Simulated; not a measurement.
# The cost of calculations on Si47H50

Si47H50 has 97 atoms, and is taken here with a charge of −1 and with spin multiplicity 2. A run at the PBE0-D4/def2-SVP level (1096 basis functions) finished in 58 s, on one NVIDIA H100 GPU and 11 threads of an AMD EPYC 7R13 (Zen 3). Every run below took under a minute.

Neighbour distances: Si–Si 2.35 to 2.36 Å, Si–H 1.49 to 1.50 Å. Single points, computed with an electronic-structure code. Settings: def2-SVP (1096 functions); unrestricted; no search from other starts; density fitting. Each run used one NVIDIA H100 GPU and 11 threads of an AMD EPYC 7R13 (Zen 3).

| Method | Energy (hartree) | Wall time | Notes |
| --- | --- | --- | --- |
| LDA | −13578.40273 | 17 s | started from an earlier run |
| PBE-D4 | −13626.18165 | 20 s | started from an earlier run |
| PBE0-D4 | −13627.55400 | 58 s |  |

No ratio to PBE-D4 is drawn for PBE0-D4, since the runs differ in settings.

The PBE0-D4 run was launched with `dft run in.yaml --threads 11 --pin off --events-out ev --progress --plain --max-ram 166912MiB --backend cuda --devices 0, --max-vram 75GiB`.

Each time is the wall time of a single run on a shared host, where other jobs can slow it. The program was a development build of December 2026, and later builds may differ in speed. Results belong to these settings; their convergence is not shown here.
